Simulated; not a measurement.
# The cost of calculations on C2Al

C2Al has 3 atoms, and is taken here with a charge of +1 and with spin multiplicity 5, which need not be its ground state. A run at the RPA@PBE/cc-pVTZ level (94 basis functions) needed 38 s, on one NVIDIA H100 GPU and 2 threads of an AMD EPYC 7R13 (Zen 3). Every run below took under a minute.

Neighbour distances: Al–C 1.93 Å. Single points, computed with an electronic-structure code. Settings: unrestricted.

| Method | Basis | Energy (hartree) | Correlation energy (hartree) | Wall time | Hardware | Notes |
| --- | --- | --- | --- | --- | --- | --- |
| PBE | cc-pVDZ (46 functions) | −317.68372 | – | 8.0 s | 1 thread, Arm Neoverse V2 |  |
| revPBE | cc-pVDZ (46 functions) | −317.86080 | – | 8.0 s | 1 thread, Arm Neoverse V2 |  |
| r²SCAN | cc-pVDZ (46 functions) | −317.86124 | – | 23 s | 1 thread, Arm Neoverse V2 |  |
| HF | cc-pVDZ (46 functions) | −317.08443 | – | 1.4 s | 1 thread, Arm Neoverse V2 |  |
| B3LYP | cc-pVDZ (46 functions) | −317.93976 | – | 3.9 s | 1 thread, Arm Neoverse V2 |  |
| PBE0 | cc-pVDZ (46 functions) | −317.71303 | – | 4.3 s | 1 thread, Arm Neoverse V2 |  |
| ωB97M-V | cc-pVDZ (46 functions) | −317.87977 | – | 18 s | 1 thread, Arm Neoverse V2 |  |
| B2PLYP | cc-pVDZ (46 functions) | −317.72566 | – | 5.5 s | 1 thread, Arm Neoverse V2 | 7 frozen orbitals |
| RPA@PBE | cc-pVDZ (46 functions) | −317.41326 | −0.45353 | 8.5 s | 1 thread, Arm Neoverse V2 | 7 frozen orbitals |
| RPA@PBE | cc-pVTZ (94 functions) | −317.50558 | −0.46572 | 38 s | 1 × NVIDIA H100 + 2 threads, AMD EPYC 7R13 (Zen 3) | 7 frozen orbitals |

No ratio to PBE/cc-pVDZ is drawn for the higher levels, because of different hardware or settings or searches for a lower state. ⟨S²⟩ of the unrestricted determinant reaches 6.78, against 6.00 for a pure spin state.

The RPA@PBE/cc-pVTZ run was launched with `dft run in.yaml --threads 2 --pin off --events-out ev --progress --plain --max-ram 24576MiB --backend cuda --devices 0, --max-vram 18GiB`.

Each time is the wall time of a single run on a shared host, where other jobs can slow it. Other jobs may have used the GPU too. The program was a development build of December 2026, and later builds may differ in speed. Unless noted, its times include a search for a lower state from other starts. Results belong to these settings; their convergence is not shown here.
